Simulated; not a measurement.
# BSiH4SeI: results and run times by method

BSiH4SeI (SMILES [SiH3]B([SeH])I) has 8 atoms, and is taken here as neutral and with spin multiplicity 1. A run at the CCSD(T)/def2-TZVPP level (227 basis functions) needed 3.6 min, on 4 threads of an Arm Neoverse V1. Every run below took under five minutes.

Neighbour distances include: B–I 2.13 Å, B–Se 1.91 Å, B–Si 2.00 Å, Se–H 1.47 Å. Single points, run with an electronic-structure code. Settings: core potential. Each run used 4 threads of an Arm Neoverse V1.

| Method | Basis | Energy (hartree) | Correlation energy (hartree) | HOMO–LUMO gap (eV) | Dipole (D) | Wall time | Notes |
| --- | --- | --- | --- | --- | --- | --- | --- |
| BLYP-D4 | def2-TZVPP (227 functions) | −3016.03928 | – | 3.37 | – | 2.2 s |  |
| revPBE-D4 | def2-TZVPP (227 functions) | −3015.86212 | – | 3.36 | – | 2.2 s |  |
| B97M-V | def2-TZVPP (227 functions) | −3015.55063 | – | 3.82 | – | 11 s |  |
| r²SCAN-D4 | def2-TZVPP (227 functions) | −3016.12803 | – | 3.74 | 1.15 | 5.5 s | also forces |
| CAM-B3LYP-D4 | def2-TZVPP (227 functions) | −3016.18095 | – | 7.56 | – | 4.5 s |  |
| HSE06-D4 | def2-TZVPP (227 functions) | −3015.63491 | – | 4.45 | – | 4.4 s |  |
| PBE0-D4 | def2-TZVPP (227 functions) | −3015.64249 | – | 5.21 | – | 4.0 s |  |
| PBE-QIDH | def2-TZVPP (227 functions) | −3015.07633 | – | – | – | 7.0 s | 19 frozen orbitals |
| MP2 | def2-QZVPP (418 functions) | −3014.05617 | −1.49183 | – | – | 22 s | 19 frozen orbitals |
| RPA@PBE | def2-TZVPP (227 functions) | −3013.91928 | −1.47215 | – | – | 6.0 s | 19 frozen orbitals |
| CCSD(T) | def2-TZVPP (227 functions) | −3013.54469 | −1.03847 | – | – | 3.6 min | 19 frozen orbitals |

On like hardware and at like settings, PBE-QIDH/def2-TZVPP took about 3.1 times as long as BLYP-D4/def2-TZVPP, RPA@PBE/def2-TZVPP about 2.7 times and CCSD(T)/def2-TZVPP about 96 times. No ratio to BLYP-D4/def2-TZVPP is drawn for r²SCAN-D4/def2-TZVPP or MP2/def2-QZVPP, since the runs differ in settings.

The CCSD(T)/def2-TZVPP run was launched with `dft run in.yaml --threads 4 --pin off --events-out ev --progress --plain --max-ram 10444MiB`.

Each time is the wall time of a single run on a host shared with other jobs, which makes it rough. The program was a development build of December 2026, and later builds may differ in speed. Unless noted, its times include a search for a lower state from other starts. Results belong to these settings; their convergence is not shown here.
